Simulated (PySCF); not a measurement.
The cost of calculations on ZnH2S

The system is ZnH2S in a periodic box. A run at the G₀W₀@PBE0 level (4 atoms, 1×1×1 k mesh) needed 46 s in PySCF, on 2 threads of an Intel Xeon at 2.5 GHz (Skylake/Cascade Lake), building on an earlier run. Every run below took under a minute.

Cell: 4 atoms, edges of 11.000, 13.000 and 11.000 Å, angles of 90°. Single points, run with PySCF 2.14.0. Settings: Gaussian basis 6-31g* (all-electron); a 1×1×1 k mesh; no spin polarisation; integrals read from an earlier run. Each one ran with 2 threads of an Intel Xeon at 2.5 GHz (Skylake/Cascade Lake).

Method     Gap (eV)  Correlation energy (eV/atom)  Wall time  Notes
RPA@PBE    –         −4.010                        57 s       10 frozen bands; time includes a second solve with a finite-size correction
G₀W₀@PBE0  9.98      –                             46 s       10 frozen bands

No ratio is drawn from the two times, because of a start from an earlier run. The 9.98 eV of G₀W₀@PBE0 is a quasiparticle gap; its starting point has 6.53 eV.

The G₀W₀@PBE0 run was launched with:
    OMP_NUM_THREADS=2 python -u run.py > log

Each time is the wall time of a single run on a shared host, where other jobs can slow it. Gaps lie between the cell's highest filled and lowest empty level on the k mesh. The results hold for the settings shown, and need not be converged.
